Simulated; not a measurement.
# BHClF3: results and run times by method

BHClF3 has 6 atoms, and is taken here as neutral and with spin multiplicity 1. A run at the CCSD(T)/def2-TZVPP level (180 basis functions) took 45 s, on 4 threads of an Arm Neoverse V1.

Neighbour distances: B–F 1.31 to 1.32 Å, Cl–H 1.28 Å. No bond of normal length joins BF3 and HCl, which come within 2.95 Å. The geometry need not be a minimum. Single points, run with an electronic-structure code. Hardware for each run: 4 threads of an Arm Neoverse V1.

| Method | Basis | Energy (hartree) | Correlation energy (hartree) | HOMO–LUMO gap (eV) | Wall time | Notes |
| --- | --- | --- | --- | --- | --- | --- |
| BLYP-D4 | def2-TZVPP (180 functions) | −785.50309 | – | – | 0.90 s |  |
| PBE-D4 | def2-TZVPP (180 functions) | −785.01864 | – | – | 0.95 s |  |
| B97M-V | def2-TZVPP (180 functions) | −785.31562 | – | – | 4.0 s |  |
| r²SCAN-D4 | def2-TZVPP (180 functions) | −785.36379 | – | – | 2.2 s |  |
| HF | STO-3G (30 functions) | −773.79891 | – | – | 0.10 s |  |
| B3LYP-D4 | def2-TZVPP (180 functions) | −785.55762 | – | – | 1.4 s |  |
| PBE0-D4 | def2-TZVPP (180 functions) | −785.06087 | – | 9.83 | 1.4 s |  |
| ωB97M-V | def2-TZVPP (180 functions) | −785.42933 | – | – | 4.3 s |  |
| B2PLYP | def2-TZVPP (180 functions) | −785.22577 | – | – | 2.4 s | 9 frozen orbitals |
| MP2 | def2-QZVPP (328 functions) | −784.61064 | −1.13948 | – | 7.0 s | 9 frozen orbitals |
| RPA@PBE | def2-TZVPP (180 functions) | −784.97114 | −1.58518 | – | 2.4 s | 9 frozen orbitals |
| CCSD(T) | def2-TZVPP (180 functions) | −784.53785 | −1.09411 | – | 45 s | 9 frozen orbitals |

At the same numerical settings on the same kind of machine, B2PLYP/def2-TZVPP took about 0.59 times as long as B97M-V/def2-TZVPP, RPA@PBE/def2-TZVPP about 0.60 times and CCSD(T)/def2-TZVPP about 11 times. A ratio under one can come from fewer iterations or a quieter host. No ratio to B97M-V/def2-TZVPP is drawn for MP2/def2-QZVPP, since the runs differ in settings.

The CCSD(T)/def2-TZVPP run was launched with `dft run in.yaml --threads 4 --pin off --events-out ev --progress --plain --max-ram 9574MiB`.

Times are wall-clock times, each measured once on a host shared with other jobs, which makes it rough. The times of the program are those of a development build of December 2026. Unless noted, its times include a search for a lower state from other starts. Results belong to these settings; their convergence is not shown here.
